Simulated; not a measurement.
# The cost of calculations on TaZn31Se32

The system is a supercell of composition TaZn31Se32 with a charge of −1 per cell. A run at the HSE06 level (64 atoms, 1×1×1 shifted k mesh) finished in 51 s, on one NVIDIA GB200 GPU and 8 threads of an Arm Neoverse V2. Every run below took under a minute.

Cell: 64 atoms, edges of 11.267 Å, angles of 90°, 22.35 Å³ per atom. Single point with forces, populations and analysis of states, computed with an electronic-structure code. Settings: plane waves to 420 eV with PAW; a 1×1×1 shifted k mesh; no spin polarisation; symmetry off. HSE06 took 51 s on one NVIDIA GB200 GPU and 8 threads of an Arm Neoverse V2. Result: gap 0.45 eV, largest force 0.297 eV/Å.

Starting cell: 64 atoms, edges of 11.267 Å, angles of 90°, 22.35 Å³ per atom. Its atoms' positions may differ from those above. Relaxation of the atoms, computed with an electronic-structure code. Further output: populations. Settings: plane waves to 420 eV with PAW; a 1×1×1 shifted k mesh; no spin polarisation; symmetry off. PBEsol took 7.4 s on one NVIDIA GB200 GPU and 8 threads of an Arm Neoverse V2. Result: gap 0.02 eV.

The HSE06 run was launched with `dft run in.yaml --threads 8 --pin off --max-ram 118750MiB --runs-dir r --events-out ev --progress --plain --backend cuda --devices 0, --max-vram 170GiB`.

Times are wall-clock times, each measured once on a host shared with other jobs, which makes it rough. Other jobs may have used the GPU too. The times of the program are those of a development build of December 2026. Gaps lie between the cell's highest filled and lowest empty level on the k mesh. Results belong to these settings; their convergence is not shown here.
